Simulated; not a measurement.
# The cost of calculations on C2H5AlBrN

C2H5AlBrN (SMILES C[CH]1[NH][Al]1[Br]) has 10 atoms, and is taken here as neutral and with spin multiplicity 1. A run at the CCSD(T)/def2-TZVPP level (253 basis functions) finished in 4.4 min, on 4 threads of an Arm Neoverse V1. Every run below took under five minutes.

Neighbour distances include: Al–Br 2.23 Å, Al–N 1.71 Å, Al–C 1.92 Å, C–N 1.52 Å. Single points, computed with an electronic-structure code. Each run used 4 threads of an Arm Neoverse V1.

| Method | Basis | Energy (hartree) | Correlation energy (hartree) | HOMO–LUMO gap (eV) | Dipole (D) | Wall time | Notes |
| --- | --- | --- | --- | --- | --- | --- | --- |
| LDA | def2-TZVPP (253 functions) | −2944.85848 | – | 3.25 | – | 1.6 s |  |
| revPBE-D4 | def2-TZVPP (253 functions) | −2950.35828 | – | 3.39 | – | 2.6 s |  |
| B97M-V | def2-TZVPP (253 functions) | −2950.12344 | – | 3.87 | – | 13 s |  |
| r²SCAN-D4 | def2-TZVPP (253 functions) | −2950.53404 | – | 3.87 | 0.51 | 6.5 s | also forces |
| HSE06-D4 | def2-TZVPP (253 functions) | −2950.07656 | – | 4.62 | – | 4.9 s |  |
| PBE0-D4 | def2-TZVPP (253 functions) | −2950.08586 | – | 5.39 | – | 4.6 s |  |
| ωB97X-V | def2-TZVPP (253 functions) | −2950.33377 | – | 9.71 | – | 11 s |  |
| PBE-QIDH | def2-TZVPP (253 functions) | −2949.66291 | – | – | – | 8.0 s | 17 frozen orbitals |
| MP2 | x2c-TZVPPall (253 functions) | −2980.94640 | −0.90317 | – | – | 13 s | 17 frozen orbitals; also forces |
| RPA@PBE | def2-TZVPP (253 functions) | −2948.88501 | −1.42661 | – | – | 7.5 s | 17 frozen orbitals |
| CCSD(T) | def2-TZVPP (253 functions) | −2948.48382 | −0.96688 | – | – | 4.4 min | 17 frozen orbitals |

On like hardware and at like settings, PBE-QIDH/def2-TZVPP took about 4.9 times as long as LDA/def2-TZVPP, RPA@PBE/def2-TZVPP about 4.6 times and CCSD(T)/def2-TZVPP about 160 times. No ratio to LDA/def2-TZVPP is drawn for r²SCAN-D4/def2-TZVPP or MP2/x2c-TZVPPall, since the runs differ in settings.

The CCSD(T)/def2-TZVPP run was launched with `dft run in.yaml --threads 4 --pin off --events-out ev --progress --plain --max-ram 10444MiB`.

Each time is the wall time of a single run on a shared host, where other jobs can slow it. The program was a development build of December 2026, and later builds may differ in speed. Unless noted, its times include a search for a lower state from other starts. The results hold for the settings shown, and need not be converged.
